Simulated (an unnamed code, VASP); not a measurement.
# How long does r²SCAN take for CsCu?

The system is a crystal of composition CsCu. A relaxation of cell and atoms at the r²SCAN level (2 atoms, 8×8×8 k mesh) needed 11 min in VASP, with 1 MPI rank on an AMD EPYC 7R13 (Zen 3).

Starting cell: 2 atoms, space group Pm-3m, edges of 4.259 Å, angles of 90°, 38.62 Å³ per atom. Relaxation of cell and atoms, run with VASP 6.6.1. Settings: plane waves to 660 eV with PAW (Cs_sv, Cu); an 8×8×8 k mesh; no spin polarisation. r²SCAN took 11 min with 1 MPI rank on an AMD EPYC 7R13 (Zen 3). Result: relaxed volume 40.05 Å³/atom.

The time of r²SCAN includes a first relaxation with PBE, which took 4.0 min.

Starting cell: 2 atoms, space group Pm-3m, edges of 5.069 Å, angles of 90°, 65.13 Å³ per atom. Relaxation of cell and atoms, computed with the unnamed code. Further output: fields on a grid. Settings: plane waves to 420 eV with PAW; an 8×8×8 k mesh; no spin polarisation; PBE. Result: relaxed volume 41.78 Å³/atom, no gap.

Each step of the r²SCAN run was launched with `mpirun -np 1 vasp_std > vasp.out`.

Times are wall-clock times, each measured once on a shared host, where other jobs can slow it. The unnamed code was a development build of December 2026. The results hold for the settings shown, and need not be converged.
